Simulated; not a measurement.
GeNH6: results and run times by method

GeNH6 has 8 atoms, and is taken here with a charge of +1 and with spin multiplicity 1. A run at the CCSD(T)/def2-TZVPP level (163 basis functions) took 32 s, on 2 threads of an Arm Neoverse V1. Every run below took under a minute.

Neighbour distances: Ge–N 1.74 Å, Ge–H 1.51 Å, N–H 1.01 Å, H–H 0.76 Å. No bond of normal length joins GeNH4 and H2, which come within 2.36 Å. Single points, run with an electronic-structure code. Settings: def2-TZVPP (163 functions). Each run used 2 threads of an Arm Neoverse V1.

Method     Energy (hartree)  Correlation energy (hartree)  HOMO–LUMO gap (eV)  Wall time  Notes
PBE-D4     −2134.68993       –                             –                   1.6 s
r²SCAN-D4  −2135.03556       –                             –                   3.4 s
B3LYP-D4   −2135.14015       –                             –                   2.2 s
PBE0-D4    −2134.74936       –                             6.97                2.0 s
ωB97M-V    −2134.92118       –                             –                   7.5 s
CCSD(T)    −2133.57330       −0.52604                      –                   32 s       10 frozen orbitals

With matching settings and hardware, r²SCAN-D4 took about 2.2 times as long as PBE-D4, ωB97M-V about 4.8 times and CCSD(T) about 21 times.

The CCSD(T) run was launched with:
    dft run in.yaml --threads 2 --pin off --events-out ev --progress --plain --max-ram 4352MiB

Times are wall-clock times, each measured once on a shared host, where other jobs can slow it. The times of the program are those of a development build of December 2026. Unless noted, its times include a search for a lower state from other starts. The results hold for the settings shown, and need not be converged.
